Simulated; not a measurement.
# What PBE and CCSD(T) cost for SnH4OF

SnH4OF (SMILES [OH2+][SnH2][F]) has 7 atoms, and is taken here with a charge of +1 and with spin multiplicity 1. A run at the CCSD(T)/def2-TZVPP level (168 basis functions) needed 61 s, on 2 threads of an Arm Neoverse V1. Every run below took under five minutes.

Neighbour distances: Sn–F 1.88 Å, Sn–O 2.18 Å, Sn–H 1.68 Å, O–H 0.97 Å. Single points, run with an electronic-structure code. Settings: def2-TZVPP (168 functions); core potential. Each run used 2 threads of an Arm Neoverse V1.
- PBE-D4: 1.8 s; energy −391.42644 hartree
- r²SCAN-D4: 3.5 s; energy −391.60937 hartree
- B3LYP-D4: 2.3 s; energy −391.68826 hartree
- PBE0-D4: 2.3 s; energy −391.43582 hartree, HOMO–LUMO gap 8.54 eV
- ωB97M-V: 8.0 s; energy −391.50180 hartree
- CCSD(T) (6 frozen orbitals): 61 s; energy −390.68966 hartree, correlation energy −0.84889 hartree

With matching settings and hardware, r²SCAN-D4 took about 2.0 times as long as PBE-D4, ωB97M-V about 4.6 times and CCSD(T) about 35 times.

The CCSD(T) run was launched with `dft run in.yaml --threads 2 --pin off --events-out ev --progress --plain --max-ram 4352MiB`.

Times are wall-clock times, each measured once on a shared host, where other jobs can slow it. The times of the program are those of a development build of December 2026. Unless noted, its times include a search for a lower state from other starts. The results hold for the settings shown, and need not be converged.
